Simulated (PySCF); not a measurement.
# How long does TPSS take for C7H4O3W?

C7H4O3W has 15 atoms, and is taken here with a charge of +1 and with spin multiplicity 4, which need not be its ground state. A run at the TPSS level (192 basis functions) took 70 s in PySCF, on 4 threads of an Arm Neoverse V1, building on an earlier run.

Neighbour distances: W–C 2.06 to 2.36 Å, C–O 1.14 Å, C–C 1.45 to 1.47 Å, C–H 1.09 Å. Single points with forces, computed with PySCF 2.14.0. Settings: W def2-SVP with ECP60, C def2-SVP, H def2-SVP, O def2-SVP (192 functions); unrestricted; density fitting; started from an earlier run. Each run used 4 threads of an Arm Neoverse V1.

| Method | Energy (hartree) | Wall time |
| --- | --- | --- |
| BP86 | −561.37042 | 39 s |
| PBE | −560.73835 | 40 s |
| TPSS | −561.35667 | 70 s |

No ratio to PBE is drawn for TPSS, because of a start from an earlier run.

The TPSS run was launched with `OMP_NUM_THREADS=4 python run.py`.

Times are wall-clock times, each measured once on a shared host, where other jobs can slow it. The results hold for the settings shown, and need not be converged.
